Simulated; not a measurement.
The cost of calculations on C6H6O2

C6H6O2 (SMILES O=C(O)C12C=CC1C2) has 14 atoms, and is taken here as neutral and with spin multiplicity 1. A run at the r²SCAN-D4/def2-SVP level (142 basis functions) needed 1.6 s, on 4 threads of an Arm Neoverse V2. Every run below took under ten seconds.

Neighbour distances: C–O 1.21 to 1.35 Å, C–C 1.33 to 1.54 Å, O–H 0.97 Å, C–H 1.07 to 1.08 Å. Single points, computed with an electronic-structure code. Each one ran with 4 threads of an Arm Neoverse V2.

Method     Basis                     Energy (hartree)  Wall time  Notes
r²SCAN-D4  def2-SVP (142 functions)  −382.11912        1.6 s      no search from other starts
HF         STO-3G (46 functions)     −375.46121        0.16 s

No cost ratio is given, since the runs differ in settings.

The r²SCAN-D4/def2-SVP run was launched with:
    dft run input.yaml --threads 4 --pin off --max-ram 8700MiB --events-out events.jsonl --progress --plain --runs-dir runs

Times are wall-clock times, each measured once on a shared host, where other jobs can slow it. The times of the program are those of a development build of December 2026. Unless noted, its times include a search for a lower state from other starts. The results hold for the settings shown, and need not be converged.
